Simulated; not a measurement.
How long does CCSD(T) take for C2CuF2N2?

C2CuF2N2 has 7 atoms, and is taken here with a charge of −1 and with spin multiplicity 3, which need not be its ground state. A run at the CCSD(T)/def2-SVPD level (160 basis functions) finished in 15 min, on 4 threads of an Arm Neoverse N1, building on an earlier run.

Neighbour distances: Cu–F 1.94 Å, Cu–C 2.04 Å, C–N 1.17 Å. Single points, computed with an electronic-structure code. Settings: unrestricted; no search from other starts. Each one ran with 4 threads of an Arm Neoverse N1.

Method      Basis                       Energy (hartree)  Correlation energy (hartree)  Wall time  Notes
PBE-D4      def2-TZVPD (276 functions)  −2025.47805       –                             17 s       started from an earlier run
PBE0-D4     def2-TZVPD (276 functions)  −2025.42475       –                             59 s
r²SCANh-D4  def2-TZVPD (276 functions)  −2025.85706       –                             87 s       started from an earlier run
CCSD(T)     def2-SVPD (160 functions)   −2023.23331       −1.32502                      15 min     15 frozen orbitals; started from an earlier run

No ratio to PBE-D4/def2-TZVPD is drawn for PBE0-D4/def2-TZVPD, r²SCANh-D4/def2-TZVPD or CCSD(T)/def2-SVPD, because of different settings or a start from an earlier run. ⟨S²⟩ of the unrestricted determinant reaches 2.40, against 2.00 for a pure spin state. The T1 diagnostic reaches 0.064, so coupled cluster is less dependable here than usual.

The CCSD(T)/def2-SVPD run was launched with:
    dft run in.yaml --threads 4 --pin off --events-out ev --progress --plain --max-ram 8704MiB

Times are wall-clock times, each measured once on a shared host, where other jobs can slow it. The program was a development build of December 2026, and later builds may differ in speed. The results hold for the settings shown, and need not be converged.
